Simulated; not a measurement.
# What PBE and CCSD(T) cost for Li5Al2

Li5Al2 has 7 atoms, and is taken here with a charge of −1 and with spin multiplicity 1. A run at the CCSD(T)/def2-TZVPD level (171 basis functions) finished in 57 s, on 4 threads of an Intel Xeon Platinum 8488C (Sapphire Rapids), building on an earlier run.

Neighbour distances: Al–Al 2.60 Å, Li–Al 2.61 to 2.98 Å, Li–Li 3.15 Å. Single points, run with an electronic-structure code. Settings: def2-TZVPD (171 functions); no search from other starts; started from an earlier run. Each one ran with 4 threads of an Intel Xeon Platinum 8488C (Sapphire Rapids).
- PBE-D4: 1.6 s; energy −522.13536 hartree, HOMO–LUMO gap 0.05 eV
- r²SCAN-D4: 2.9 s; energy −522.42137 hartree, HOMO–LUMO gap 0.09 eV
- PBE0-D4: 2.5 s; energy −522.18591 hartree, HOMO–LUMO gap 0.83 eV
- CCSD(T) (10 frozen orbitals): 57 s; energy −521.53312 hartree, correlation energy −0.49113 hartree

No ratio to PBE-D4 is drawn for r²SCAN-D4, PBE0-D4 or CCSD(T), because of a start from an earlier run. The highest filled level lies above zero in at least one run, where the extra charge is then held only by the finite basis.

The CCSD(T) run was launched with `dft run in.yaml --threads 4 --pin off --events-out ev --progress --plain --max-ram 3916MiB`.

Times are wall-clock times, each measured once on a shared host, where other jobs can slow it. The times of the program are those of a development build of December 2026. Results belong to these settings; their convergence is not shown here.
